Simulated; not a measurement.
# How long does r²SCAN take for C6H7Cl2?

C6H7Cl2 (SMILES ClC1CCC2([CH+][CH-]2)[Cl+]1) has 15 atoms, and is taken here with a charge of +1 and with spin multiplicity 1. A run at the r²SCAN-D4/def2-SVP level (155 basis functions) took 2.0 s, on 4 threads of an Arm Neoverse V2. Every run below took under ten seconds.

Neighbour distances: C–Cl 1.77 to 2.01 Å, C–C 1.32 to 1.53 Å, C–H 1.06 to 1.09 Å. Single points, run with an electronic-structure code. Each run used 4 threads of an Arm Neoverse V2.
- r²SCAN-D4 (def2-SVP, 155 functions; no search from other starts): 2.0 s; energy −1152.21749 hartree
- HF (STO-3G, 55 functions): 0.20 s; energy −1137.34262 hartree

No cost ratio is given, since the runs differ in settings.

The r²SCAN-D4/def2-SVP run was launched with `dft run input.yaml --threads 4 --pin off --max-ram 7830MiB --events-out events.jsonl --progress --plain --runs-dir runs`.

Each time is the wall time of a single run on a host shared with other jobs, which makes it rough. The times of the program are those of a development build of December 2026. Unless noted, its times include a search for a lower state from other starts. Results belong to these settings; their convergence is not shown here.
